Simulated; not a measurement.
# The cost of calculations on C2H3CaCl

C2H3CaCl (SMILES C=[CH][Ca][Cl]) has 7 atoms, and is taken here as neutral and with spin multiplicity 1. A run at the r²SCAN-D4/def2-SVP level (85 basis functions) finished in 1.6 s, on 2 threads of an Arm Neoverse V2. Every run below took under ten seconds.

Neighbour distances: Ca–Cl 2.37 Å, Ca–C 2.30 Å, C–C 1.32 Å, C–H 1.08 to 1.10 Å. Single points, run with an electronic-structure code. Hardware for each run: 2 threads of an Arm Neoverse V2.
- r²SCAN-D4 (def2-SVP, 85 functions; no search from other starts): 1.6 s; energy −1215.43904 hartree
- HF (STO-3G, 35 functions): 0.14 s; energy −1201.05338 hartree

No cost ratio is given, since the runs differ in settings.

The r²SCAN-D4/def2-SVP run was launched with `dft run input.yaml --threads 2 --pin off --max-ram 4350MiB --events-out events.jsonl --progress --plain --runs-dir runs`.

Times are wall-clock times, each measured once on a shared host, where other jobs can slow it. The times of the program are those of a development build of December 2026. Unless noted, its times include a search for a lower state from other starts. Results belong to these settings; their convergence is not shown here.
